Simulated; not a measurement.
# Timings for CH6B2O2: LDA, CCSD(T) and more

CH6B2O2 has 11 atoms, and is taken here as neutral and with spin multiplicity 1. A run at the CCSD(T)/def2-TZVPP level (239 basis functions) took 99 s, on 4 threads of an Arm Neoverse V1.

Neighbour distances include: C–O 1.35 to 1.53 Å, B–O 1.36 to 1.72 Å, B–C 1.56 Å, O–H 0.96 Å. Single points, run with an electronic-structure code. Each one ran with 4 threads of an Arm Neoverse V1.

| Method | Basis | Energy (hartree) | Correlation energy (hartree) | HOMO–LUMO gap (eV) | Dipole (D) | Wall time | Notes |
| --- | --- | --- | --- | --- | --- | --- | --- |
| LDA | def2-TZVPP (239 functions) | −239.90763 | – | 4.72 | – | 1.0 s |  |
| revPBE-D4 | def2-TZVPP (239 functions) | −241.88617 | – | 4.95 | – | 1.6 s |  |
| B97M-V | def2-TZVPP (239 functions) | −241.91497 | – | 5.56 | – | 7.0 s |  |
| r²SCAN-D4 | def2-TZVPP (239 functions) | −241.80831 | – | 5.57 | 2.89 | 3.9 s | also forces |
| CAM-B3LYP-D4 | def2-TZVPP (239 functions) | −241.84573 | – | 9.84 | – | 2.9 s |  |
| HSE06-D4 | def2-TZVPP (239 functions) | −241.64887 | – | 6.52 | – | 2.9 s |  |
| PBE0-D4 | def2-TZVPP (239 functions) | −241.66230 | – | 7.31 | – | 2.2 s |  |
| PBE-QIDH | def2-TZVPP (239 functions) | −241.62266 | – | – | – | 4.4 s | 5 frozen orbitals |
| MP2 | def2-QZVPP (465 functions) | −241.46438 | −0.91531 | – | – | 18 s | 5 frozen orbitals |
| RPA@PBE | def2-TZVPP (239 functions) | −241.87806 | −1.39960 | – | – | 4.3 s | 5 frozen orbitals |
| CCSD(T) | def2-TZVPP (239 functions) | −241.45994 | −0.92242 | – | – | 99 s | 5 frozen orbitals |

With matching settings and hardware, PBE-QIDH/def2-TZVPP took about 4.4 times as long as LDA/def2-TZVPP, RPA@PBE/def2-TZVPP about 4.3 times and CCSD(T)/def2-TZVPP about 99 times. No ratio to LDA/def2-TZVPP is drawn for r²SCAN-D4/def2-TZVPP or MP2/def2-QZVPP, since the runs differ in settings.

Times are wall-clock times, each measured once on a shared host, where other jobs can slow it. The program was a development build of December 2026, and later builds may differ in speed. Unless noted, its times include a search for a lower state from other starts. The results hold for the settings shown, and need not be converged.
